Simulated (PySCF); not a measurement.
# Timings for C4H11NSi2: ωB97X-D and PBE0

C4H11NSi2 (SMILES CC#CCN([SiH3])[SiH3]) has 18 atoms, and is taken here as neutral and with spin multiplicity 1. An NMR calculation at the PBE0/pcSseg-1 level (188 basis functions) finished in 35 s in PySCF, on 1 thread of an Arm Neoverse V2.

Neighbour distances include: Si–N 1.74 Å, C–N 1.46 Å, C–C 1.20 to 1.45 Å, Si–H 1.46 to 1.47 Å. NMR calculations, computed with PySCF 2.14.0 (with in-house routines). Settings: pcSseg-1 (188 functions); density fitting. Each one ran with 1 thread of an Arm Neoverse V2.
- PBE0 (also field gradients and fields on a grid): 35 s; mean C shielding 132.0 ppm, mean H shielding 27.89 ppm, HOMO–LUMO gap 7.20 eV
- ωB97X-D: 32 s; mean C shielding 132.3 ppm, mean H shielding 28.09 ppm, HOMO–LUMO gap 10.84 eV

No cost ratio is given, since the runs differ in settings.

Times are wall-clock times, each measured once on a shared host, where other jobs can slow it. Results belong to these settings; their convergence is not shown here.
